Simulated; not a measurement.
# Timings for C2H3FLi: r²SCAN, CCSD(T) and more

C2H3FLi has 7 atoms, and is taken here as neutral and with spin multiplicity 2. A run at the CCSD(T)/def2-SVP level (66 basis functions) finished in 23 s, on 1 thread of an AMD EPYC (Zen 3). Every run below took under a minute.

Neighbour distances include: C–F 1.46 Å, C–C 1.42 Å, Li–F 1.88 Å, Li–C 1.97 to 2.10 Å. Single points, computed with an electronic-structure code. Settings: unrestricted. Each one ran with 1 thread of an AMD EPYC (Zen 3).

| Method | Basis | Energy (hartree) | Correlation energy (hartree) | Wall time | Notes |
| --- | --- | --- | --- | --- | --- |
| MP2 | def2-TZVPP (154 functions) | −184.98759 | −0.62265 | 9.6 s | 3 frozen orbitals |
| CCSD(T) | def2-SVP (66 functions) | −184.64993 | −0.50341 | 23 s | 3 frozen orbitals |

No cost ratio is given, since the runs differ in settings.

Another geometry was used too. Neighbour distances include: C–F 1.46 Å, C–C 1.44 Å, Li–F 1.87 Å, Li–C 2.07 to 2.09 Å. Single point, run with an electronic-structure code. Settings: def2-SVP (66 functions); unrestricted; no search from other starts. r²SCAN-D4 took 7.2 s on 1 thread of an AMD EPYC (Zen 3). Result: energy −185.06623 hartree.

The CCSD(T)/def2-SVP run was launched with `dft run input.yaml --threads 1 --pin off --max-ram 2610MiB --events-out events.jsonl --progress --plain --runs-dir runs`.

Times are wall-clock times, each measured once on a shared host, where other jobs can slow it. The times of the program are those of a development build of December 2026. Unless noted, its times include a search for a lower state from other starts. Results belong to these settings; their convergence is not shown here.
